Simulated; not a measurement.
# BGeH3O at 11 levels of theory: results, times and hardware

BGeH3O (SMILES [BH]1[O][GeH2]1) has 6 atoms, and is taken here as neutral and with spin multiplicity 1. A run at the CCSD(T)/def2-TZVPP level (152 basis functions) needed 21 s, on 2 threads of an AMD EPYC 7B13 (Zen 3). Every run below took under a minute.

Neighbour distances include: Ge–O 1.99 Å, B–Ge 2.01 Å, B–O 1.30 Å, Ge–H 1.54 Å. Single points, run with an electronic-structure code. Each run used 2 threads of an AMD EPYC 7B13 (Zen 3).

| Method | Basis | Energy (hartree) | Correlation energy (hartree) | HOMO–LUMO gap (eV) | Dipole (D) | Wall time | Notes |
| --- | --- | --- | --- | --- | --- | --- | --- |
| LDA | def2-TZVPP (152 functions) | −2174.92964 | – | 3.87 | – | 0.75 s |  |
| revPBE-D4 | def2-TZVPP (152 functions) | −2178.74590 | – | 3.95 | – | 1.3 s |  |
| B97M-V | def2-TZVPP (152 functions) | −2178.52577 | – | 4.29 | – | 5.0 s |  |
| r²SCAN-D4 | def2-TZVPP (152 functions) | −2178.86235 | – | 4.31 | 1.36 | 2.7 s | also forces |
| HSE06-D4 | def2-TZVPP (152 functions) | −2178.53967 | – | 5.01 | – | 2.0 s |  |
| PBE0-D4 | def2-TZVPP (152 functions) | −2178.54452 | – | 5.78 | – | 1.7 s |  |
| r²SCANh-D4 | def2-TZVPP (152 functions) | −2178.84714 | – | 5.00 | – | 2.7 s |  |
| PBE-QIDH | def2-TZVPP (152 functions) | −2178.19678 | – | – | – | 3.5 s | 11 frozen orbitals |
| MP2 | def2-QZVPP (293 functions) | −2177.62435 | −0.88150 | – | – | 11 s | 11 frozen orbitals |
| RPA@PBE | def2-TZVPP (152 functions) | −2177.58806 | −0.94461 | – | – | 2.5 s | 11 frozen orbitals |
| CCSD(T) | def2-TZVPP (152 functions) | −2177.32724 | −0.63140 | – | – | 21 s | 11 frozen orbitals |

With matching settings and hardware, PBE-QIDH/def2-TZVPP took about 2.8 times as long as revPBE-D4/def2-TZVPP, RPA@PBE/def2-TZVPP about 2.0 times and CCSD(T)/def2-TZVPP about 16 times. No ratio to revPBE-D4/def2-TZVPP is drawn for r²SCAN-D4/def2-TZVPP or MP2/def2-QZVPP, since the runs differ in settings.

The CCSD(T)/def2-TZVPP run was launched with `dft run in.yaml --threads 2 --pin off --events-out ev --progress --plain --max-ram 4352MiB`.

Each time is the wall time of a single run on a host shared with other jobs, which makes it rough. The times of the program are those of a development build of December 2026. Unless noted, its times include a search for a lower state from other starts. The results hold for the settings shown, and need not be converged.
